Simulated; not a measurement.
Zr16S32 at 3 levels of theory: results, times and hardware

The system is a slab of composition Zr16S32. A run at the HSE06 level (48 atoms, 1×1×1 k mesh) needed 13 min, on 7 threads of an Arm Neoverse V2.

Cell: 48 atoms, edges of 14.531, 14.531 and 18.000 Å, angles of 90°, 90° and 120°. Single points with forces, populations and analysis of states, run with an electronic-structure code. Settings: a 1×1×1 k mesh; no spin polarisation. Hardware for each run: 7 threads of an Arm Neoverse V2.

Method  Basis        Gap (eV)  Largest force (eV/Å)  Wall time  Notes
PBEsol  PAW, 420 eV  1.00      0.027                 29 s       also stress
r²SCAN  PAW, 500 eV  1.41      0.162                 42 s
HSE06   PAW, 420 eV  1.91      0.055                 13 min

No ratio to PBEsol is drawn for r²SCAN or HSE06, since the runs differ in settings. From PBEsol to HSE06 the gap goes from 1.00 to 1.91 eV.

The HSE06 run was launched with:
    dft run in.yaml --threads 7 --pin off --max-ram 13300MiB --runs-dir r --events-out ev --progress --plain

Each time is the wall time of a single run on a host shared with other jobs, which makes it rough. The times of the program are those of a development build of December 2026. Gaps lie between the cell's highest filled and lowest empty level on the k mesh. The results hold for the settings shown, and need not be converged.
